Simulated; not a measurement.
# The cost of calculations on PSe2

PSe2 has 3 atoms, and is taken here with a charge of −1 and with spin multiplicity 3, which need not be its ground state. A run at the PBE0-D4/def2-TZVPD level (157 basis functions) finished in 4.7 s, on 4 threads of an Arm Neoverse V2. Every run below took under ten seconds.

Neighbour distances: Se–Se 2.41 Å, P–Se 2.25 Å. Single points, computed with an electronic-structure code. Settings: def2-TZVPD (157 functions); unrestricted; no search from other starts. Each one ran with 4 threads of an Arm Neoverse V2.

| Method | Energy (hartree) | Wall time | Notes |
| --- | --- | --- | --- |
| PBE-D4 | −5143.65577 | 2.9 s | started from an earlier run |
| r²SCAN-D4 | −5144.47310 | 7.0 s | started from an earlier run |
| PBE0-D4 | −5143.82727 | 4.7 s |  |

No ratio to PBE-D4 is drawn for r²SCAN-D4 or PBE0-D4, because of different settings or a start from an earlier run. The highest filled level lies above zero in at least one run, where the extra charge is then held only by the finite basis.

The PBE0-D4 run was launched with `dft run in.yaml --threads 4 --pin off --events-out ev --progress --plain --max-ram 3916MiB`.

Times are wall-clock times, each measured once on a shared host, where other jobs can slow it. The times of the program are those of a development build of December 2026. The results hold for the settings shown, and need not be converged.
